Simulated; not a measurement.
# The cost of calculations on CH5MoNO3

CH5MoNO3 (SMILES C[O][Mo]([NH2])(=[O])=[O]) has 11 atoms, and is taken here as neutral and with spin multiplicity 1. A run at the CCSD(T)/def2-TZVPP level (281 basis functions) finished in 12 min, on 4 threads of an Arm Neoverse V2.

Neighbour distances include: Mo–O 1.68 to 1.86 Å, Mo–N 1.93 Å, C–O 1.41 Å, N–H 1.01 Å. Single points, computed with an electronic-structure code. Settings: core potential. Each one ran with 4 threads of an Arm Neoverse V2.

| Method | Basis | Energy (hartree) | Correlation energy (hartree) | HOMO–LUMO gap (eV) | Dipole (D) | Wall time | Notes |
| --- | --- | --- | --- | --- | --- | --- | --- |
| LDA | def2-TZVPP (281 functions) | −387.53716 | – | 4.17 | – | 1.6 s |  |
| revPBE-D4 | def2-TZVPP (281 functions) | −390.06048 | – | 4.18 | – | 2.7 s |  |
| B97M-V | def2-TZVPP (281 functions) | −389.98438 | – | 4.69 | – | 14 s |  |
| r²SCAN-D4 | def2-TZVPP (281 functions) | −389.94616 | – | 4.56 | 4.06 | 7.0 s | also forces |
| HSE06-D4 | def2-TZVPP (281 functions) | −389.67016 | – | 5.63 | – | 4.4 s |  |
| PBE0-D4 | def2-TZVPP (281 functions) | −389.68573 | – | 6.41 | – | 4.0 s |  |
| r²SCAN0-D4 | def2-TZVPP (281 functions) | −389.80923 | – | 6.69 | – | 7.5 s |  |
| PBE-QIDH | def2-TZVPP (281 functions) | −389.57524 | – | – | – | 9.0 s | 5 frozen orbitals |
| MP2 | def2-QZVPP (516 functions) | −389.42989 | −1.85709 | – | – | 31 s | 5 frozen orbitals |
| RPA@PBE | def2-TZVPP (281 functions) | −389.94417 | −2.49233 | – | – | 9.5 s | 5 frozen orbitals |
| CCSD(T) | def2-TZVPP (281 functions) | −389.30325 | −1.75073 | – | – | 12 min | 5 frozen orbitals |

At the same numerical settings on the same kind of machine, PBE-QIDH/def2-TZVPP took about 5.5 times as long as LDA/def2-TZVPP, RPA@PBE/def2-TZVPP about 5.8 times and CCSD(T)/def2-TZVPP about 440 times. No ratio to LDA/def2-TZVPP is drawn for r²SCAN-D4/def2-TZVPP or MP2/def2-QZVPP, since the runs differ in settings.

The CCSD(T)/def2-TZVPP run was launched with `dft run in.yaml --threads 4 --pin off --events-out ev --progress --plain --max-ram 11315MiB`.

Each time is the wall time of a single run on a host shared with other jobs, which makes it rough. The program was a development build of December 2026, and later builds may differ in speed. Unless noted, its times include a search for a lower state from other starts. The results hold for the settings shown, and need not be converged.
